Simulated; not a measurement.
# Timings for Si2NH7Se: PBE, CCSD(T) and more

Si2NH7Se (SMILES N[SiH2][Se][SiH3]) has 11 atoms, and is taken here as neutral and with spin multiplicity 1. A run at the CCSD(T)/def2-TZVPP level (261 basis functions) finished in 3.4 min, on 4 threads of an Arm Neoverse V1. Every run below took under five minutes.

Neighbour distances: Si–Se 2.27 to 2.30 Å, Si–N 1.71 Å, Si–H 1.48 to 1.49 Å, N–H 1.01 Å. Single points, run with an electronic-structure code. Each one ran with 4 threads of an Arm Neoverse V1.

| Method | Basis | Energy (hartree) | Correlation energy (hartree) | HOMO–LUMO gap (eV) | Dipole (D) | Wall time | Notes |
| --- | --- | --- | --- | --- | --- | --- | --- |
| PBE-D4 | def2-TZVPP (261 functions) | −3038.89121 | – | 4.85 | 1.74 | 2.7 s | also forces |
| r²SCAN-D4 | def2-TZVPP (261 functions) | −3039.52914 | – | 5.48 | 1.79 | 5.5 s | also forces |
| B3LYP-D4 | def2-TZVPP (261 functions) | −3039.72275 | – | 6.37 | 1.71 | 6.0 s | also forces |
| PBE0-D4 | def2-TZVPP (261 functions) | −3039.03544 | – | 6.81 | – | 3.9 s |  |
| ωB97X-V | def2-TZVPP (261 functions) | −3039.29377 | – | 11.05 | – | 9.0 s |  |
| B2PLYP | def2-TZVPP (261 functions) | −3038.95316 | – | – | – | 6.5 s | 20 frozen orbitals |
| MP2 | def2-QZVPP (496 functions) | −3037.51610 | −1.08223 | – | – | 28 s | 20 frozen orbitals |
| CCSD(T) | def2-TZVPP (261 functions) | −3037.18539 | −0.81996 | – | – | 3.4 min | 20 frozen orbitals |

At the same numerical settings on the same kind of machine, r²SCAN-D4/def2-TZVPP took about 2.0 times as long as PBE-D4/def2-TZVPP, and B3LYP-D4/def2-TZVPP about 2.2 times. No ratio to PBE-D4/def2-TZVPP is drawn for the other higher levels, since the runs differ in settings.

The CCSD(T)/def2-TZVPP run was launched with `dft run in.yaml --threads 4 --pin off --events-out ev --progress --plain --max-ram 10444MiB`.

Times are wall-clock times, each measured once on a shared host, where other jobs can slow it. The program was a development build of December 2026, and later builds may differ in speed. Unless noted, its times include a search for a lower state from other starts. The results hold for the settings shown, and need not be converged.
